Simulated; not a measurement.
# How long does PBE0 take for WNH3O3?

WNH3O3 has 8 atoms, and is taken here with a charge of −1 and with spin multiplicity 2. A run at the PBE0-D4/def2-TZVPD level (227 basis functions) took 19 s, on 4 threads of an Arm Neoverse V2, building on an earlier run. Every run below took under a minute.

Neighbour distances: W–O 1.90 Å, W–N 1.68 Å, O–H 0.97 Å. Single points, computed with an electronic-structure code. Settings: def2-TZVPD (227 functions); unrestricted; no search from other starts; core potential; started from an earlier run. Each one ran with 4 threads of an Arm Neoverse V2.

| Method | Energy (hartree) | Wall time |
| --- | --- | --- |
| PBE-D4 | −349.36910 | 6.0 s |
| r²SCAN-D4 | −349.50308 | 25 s |
| PBE0-D4 | −349.27984 | 19 s |

No ratio to PBE-D4 is drawn for r²SCAN-D4 or PBE0-D4, because of a start from an earlier run. The highest filled level lies above zero in at least one run, where the extra charge is then held only by the finite basis.

The PBE0-D4 run was launched with `dft run in.yaml --threads 4 --pin off --events-out ev --progress --plain --max-ram 3916MiB`.

Each time is the wall time of a single run on a shared host, where other jobs can slow it. The times of the program are those of a development build of December 2026. Results belong to these settings; their convergence is not shown here.
